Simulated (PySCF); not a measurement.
# C6H4N2O2: results and run times by method

C6H4N2O2 (SMILES N#CCC1(C#N)CC(=O)O1) has 14 atoms, and is taken here as neutral and with spin multiplicity 1. An NMR calculation at the PBE0/ANO-RCC-VDZP level (160 basis functions) finished in 45 s in PySCF, on 1 thread of an Arm Neoverse V2.

Neighbour distances: C–O 1.18 to 1.45 Å, C–N 1.14 Å, C–C 1.44 to 1.55 Å, C–H 1.09 Å. NMR calculations, computed with PySCF 2.14.0 (with in-house routines). Settings: density fitting.
- KT3 (pcseg-1, 160 functions): 35 s on 1 thread of an Intel Xeon at 2.6 GHz; mean C shielding 107.1 ppm, mean H shielding 28.49 ppm, HOMO–LUMO gap 5.72 eV
- PBE (IGLO-II, 244 functions; continuum solvent, tetrahydrofuran): 28 s on 1 thread of an Arm Neoverse V2; mean C shielding 92.2 ppm, mean H shielding 28.32 ppm, HOMO–LUMO gap 5.53 eV
- PBE0 (ANO-RCC-VDZP, 160 functions; also field gradients): 45 s on 1 thread of an Arm Neoverse V2; mean C shielding 101.9 ppm, mean H shielding 28.32 ppm, HOMO–LUMO gap 8.23 eV

No ratio to PBE/IGLO-II is drawn for PBE0/ANO-RCC-VDZP, since the runs differ in settings.

Times are wall-clock times, each measured once on a host shared with other jobs, which makes it rough. The results hold for the settings shown, and need not be converged.
